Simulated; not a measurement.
# How long does r²SCAN take for VCoB3?

The system is a crystal of composition VCoB3. A run at the r²SCAN level (10 atoms, 7×7×7 k mesh) needed 20 s, on 4 threads of an Intel Xeon Platinum 8259CL (Cascade Lake). Every run below took under five minutes.

Cell: 10 atoms, space group Cmcm, edges of 8.906, 8.906 and 2.980 Å, angles of 90°, 90° and 160.3°, 7.95 Å³ per atom. Single points with forces and fields on a grid, computed with an electronic-structure code.
- PBE (plane waves to 420 eV with PAW; 12×12×12 mesh; spin-polarised; started from an earlier run; also DOS and populations): 4.7 min on 2 threads of an Intel Xeon Platinum 8259CL (Cascade Lake); no gap, largest force 6.697 eV/Å
- r²SCAN (plane waves to 500 eV with PAW (an earlier set); 7×7×7 mesh; no spin polarisation; also stress): 20 s on 4 threads of an Intel Xeon Platinum 8259CL (Cascade Lake); no gap, pressure 14.5 GPa, largest force 6.574 eV/Å

No cost ratio is given, since the runs differ in hardware and settings. The forces show that the atoms are well away from equilibrium.

The r²SCAN run was launched with `dft run input.yaml --threads 4 --pin off --max-ram 10240MiB --backend cpu --events-out ev --progress --plain --runs-dir out`.

Times are wall-clock times, each measured once on a shared host, where other jobs can slow it. The times of the program are those of a development build of December 2026. With spin, its times can include a search for a lower state. The results hold for the settings shown, and need not be converged.
